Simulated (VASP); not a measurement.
# What PBE and r²SCAN cost for NiNF3

The system is a crystal of composition NiNF3. A run at the r²SCAN-D3(BJ) level (5 atoms, 6×6×6 k mesh) needed 5.3 min in VASP, with 1 MPI rank on an Intel Xeon Platinum 8488C (Sapphire Rapids).

Cell: 5 atoms, space group Pm-3m, edges of 3.929 Å, angles of 90°, 12.13 Å³ per atom. Single points with populations, computed with VASP 6.6.1. Settings: plane waves to 520 eV with PAW (F, N, Ni); spin-polarised.

| Method | k mesh | Gap (eV) | Pressure (GPa) | Net moment (μB) | Wall time | Hardware | Notes |
| --- | --- | --- | --- | --- | --- | --- | --- |
| PBE+U | 6×6×6 | none | −3.1 | 2.02 | 2.1 min | 1 MPI rank, Intel Xeon 6975P-C (Granite Rapids) | U = 4 eV on Ni |
| PBEsol+U | 7×7×7 | none | −9.3 | 1.94 | 4.1 min | 1 MPI rank, AMD EPYC 7R13 (Zen 3) | U = 2 eV on Ni; also fields on a grid |
| r²SCAN-D3(BJ) | 6×6×6 | none | −8.0 | 2.08 | 5.3 min | 1 MPI rank, Intel Xeon Platinum 8488C (Sapphire Rapids) |  |

No ratio to PBE+U is drawn for r²SCAN-D3(BJ), since the runs differ in hardware and settings. The time of r²SCAN-D3(BJ) includes a first step with PBE, which took 1.9 min.

Starting cell: 5 atoms, space group Pm-3m, edges of 3.930 Å, angles of 90°, 12.14 Å³ per atom. Relaxation of cell and atoms, run with VASP 6.6.1. Further output: populations. Settings: plane waves to 600 eV with PAW (F, N, Ni); a 6×6×6 k mesh; spin-polarised. r²SCAN took 22 min with 1 MPI rank on an Intel Xeon Platinum 8259CL (Cascade Lake). Result: relaxed volume 10.45 Å³/atom, no gap, net moment 1.38 μB.

The time of r²SCAN includes a first step with PBE, which took 96 s.

Each step of the r²SCAN-D3(BJ) run was launched with `mpirun -np 1 vasp_std > vasp.out`.

Each time is the wall time of a single run on a shared host, where other jobs can slow it. The results hold for the settings shown, and need not be converged.
